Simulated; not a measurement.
How long does PBE0 take for CH3F3Sn?

CH3F3Sn has 8 atoms, and is taken here as neutral and with spin multiplicity 3, which need not be its ground state. A run at the PBE0-D4/def2-TZVP level (192 basis functions) needed 3.4 s, on 4 threads of an Arm Neoverse V2. Every run below took under ten seconds.

Neighbour distances: Sn–F 1.92 Å, Sn–C 2.11 Å, C–H 1.10 Å. Single points, run with an electronic-structure code. Settings: def2-TZVP (192 functions); unrestricted; no search from other starts; core potential. Each run used 4 threads of an Arm Neoverse V2.

Method     Energy (hartree)  Wall time  Notes
PBE-D4     −553.47165        2.4 s      started from an earlier run
r²SCAN-D4  −553.73440        6.0 s      started from an earlier run
PBE0-D4    −553.45800        3.4 s

No ratio to PBE-D4 is drawn for r²SCAN-D4 or PBE0-D4, because of different settings or a start from an earlier run.

The PBE0-D4 run was launched with:
    dft run in.yaml --threads 4 --pin off --events-out ev --progress --plain --max-ram 3916MiB

Times are wall-clock times, each measured once on a shared host, where other jobs can slow it. The times of the program are those of a development build of December 2026. Results belong to these settings; their convergence is not shown here.
